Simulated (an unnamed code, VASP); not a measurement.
# The cost of calculations on In4Ga4P8

The system is an interface cell of composition In4Ga4P8. A run at the HSE06 level (16 atoms, 4×4×1 k mesh) took 69 s in the unnamed code, on 7 threads of an Arm Neoverse V2.

Cell: 16 atoms, edges of 3.846, 3.846 and 23.549 Å, angles of 90°. Single points with forces, populations and analysis of states, run with the unnamed code. Settings: a 4×4×1 k mesh; no spin polarisation. Each one ran with 7 threads of an Arm Neoverse V2.

| Method | Basis | Gap (eV) | Largest force (eV/Å) | Wall time |
| --- | --- | --- | --- | --- |
| r²SCAN | PAW, 500 eV | 1.47 | 0.058 | 7.1 s |
| HSE06 | PAW, 420 eV | 1.85 | 0.040 | 69 s |

No cost ratio is given, since the runs differ in settings.

The cell is the same as above. Single points with forces and stress, computed with VASP 6.6.1. Settings: no spin polarisation.

| Method | Basis | k mesh | Gap (eV) | Largest force (eV/Å) | Hardware | Notes |
| --- | --- | --- | --- | --- | --- | --- |
| PBEsol | PAW (Ga_d, In_d, P), 400 eV | 6×6×1 | 0.99 | 0.008 | 1 MPI rank, virtual AMD Turin |  |
| r²SCAN | PAW (Ga_d, In_d, P), 440 eV | 4×4×1 | 1.47 | 0.048 | 1 MPI rank, Intel Xeon | also fields on a grid |

The HSE06 run was launched with `dft run in.yaml --threads 7 --pin off --max-ram 13300MiB --runs-dir r --events-out ev --progress --plain`.

Times are wall-clock times, each measured once on a host shared with other jobs, which makes it rough. The unnamed code was a development build of December 2026, and later builds may differ in speed. Gaps lie between the cell's highest filled and lowest empty level on the k mesh. The results hold for the settings shown, and need not be converged.
